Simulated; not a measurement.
# The cost of calculations on InSi2H3Cl

InSi2H3Cl (SMILES Cl[SiH2][SiH][In]) has 7 atoms, and is taken here as neutral and with spin multiplicity 2. A run at the CCSD(T)/def2-SVP level (95 basis functions) took 13 s, on 2 threads of an Intel Xeon 6975P-C (Granite Rapids). Every run below took under a minute.

Neighbour distances: In–Si 2.78 Å, Si–Cl 2.15 Å, Si–Si 2.34 Å, Si–H 1.50 to 1.51 Å. Single points, run with an electronic-structure code. Settings: unrestricted; core potential. Each one ran with 2 threads of an Intel Xeon 6975P-C (Granite Rapids).

| Method | Basis | Energy (hartree) | Correlation energy (hartree) | Dipole (D) | Wall time | Notes |
| --- | --- | --- | --- | --- | --- | --- |
| PBE0 | def2-TZVPD (215 functions) | −1230.79210 | – | 1.85 | 11 s | also forces |
| MP2 | def2-TZVPP (218 functions) | −1229.07040 | −0.67933 | – | 11 s | 19 frozen orbitals |
| CCSD(T) | def2-SVP (95 functions) | −1228.47287 | −0.44636 | – | 13 s | 19 frozen orbitals |

No ratio to PBE0/def2-TZVPD is drawn for MP2/def2-TZVPP or CCSD(T)/def2-SVP, since the runs differ in settings.

The CCSD(T)/def2-SVP run was launched with `dft run input.yaml --threads 2 --pin off --max-ram 4350MiB --events-out events.jsonl --progress --plain --runs-dir runs`.

Each time is the wall time of a single run on a host shared with other jobs, which makes it rough. The times of the program are those of a development build of December 2026. Unless noted, its times include a search for a lower state from other starts. The results hold for the settings shown, and need not be converged.
